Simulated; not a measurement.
How long does CCSD(T) take for C2H8SeSi?

C2H8SeSi (SMILES CC([SiH3])[SeH]) has 12 atoms, and is taken here as neutral and with spin multiplicity 1. A run at the CCSD(T)/def2-TZVPP level (264 basis functions) took 3.4 min, on 4 threads of an Arm Neoverse V2.

Neighbour distances include: C–Se 1.97 Å, Si–C 1.88 Å, C–C 1.52 Å, Se–H 1.47 Å. Single points, run with an electronic-structure code. Hardware for each run: 4 threads of an Arm Neoverse V2.

Method     Basis                       Energy (hartree)  Correlation energy (hartree)  HOMO–LUMO gap (eV)  Dipole (D)  Wall time  Notes
LDA        def2-TZVPP (264 functions)  −2766.73161       –                             4.17                –           1.2 s
revPBE-D4  def2-TZVPP (264 functions)  −2771.84563       –                             4.30                –           2.1 s
B97M-V     def2-TZVPP (264 functions)  −2771.59283       –                             4.78                –           9.5 s
r²SCAN-D4  def2-TZVPP (264 functions)  −2772.01401       –                             4.76                1.21        5.5 s      also forces
HSE06-D4   def2-TZVPP (264 functions)  −2771.59271       –                             5.49                –           3.6 s
PBE0-D4    def2-TZVPP (264 functions)  −2771.60244       –                             6.26                –           3.3 s
ωB97X-V    def2-TZVPP (264 functions)  −2771.81585       –                             10.61               –           8.5 s
B2PLYP     def2-TZVPP (264 functions)  −2771.52070       –                             –                   –           6.0 s      16 frozen orbitals
MP2        def2-QZVPP (513 functions)  −2770.35986       −1.09799                      –                   –           27 s       16 frozen orbitals
RPA@PBE    def2-TZVPP (264 functions)  −2770.43605       −1.28986                      –                   –           4.8 s      16 frozen orbitals
CCSD(T)    def2-TZVPP (264 functions)  −2770.04552       −0.84395                      –                   –           3.4 min    16 frozen orbitals

On like hardware and at like settings, B2PLYP/def2-TZVPP took about 4.8 times as long as LDA/def2-TZVPP, RPA@PBE/def2-TZVPP about 3.8 times and CCSD(T)/def2-TZVPP about 160 times. No ratio to LDA/def2-TZVPP is drawn for r²SCAN-D4/def2-TZVPP or MP2/def2-QZVPP, since the runs differ in settings.

The CCSD(T)/def2-TZVPP run was launched with:
    dft run in.yaml --threads 4 --pin off --events-out ev --progress --plain --max-ram 10444MiB

Each time is the wall time of a single run on a shared host, where other jobs can slow it. The times of the program are those of a development build of December 2026. Unless noted, its times include a search for a lower state from other starts. The results hold for the settings shown, and need not be converged.
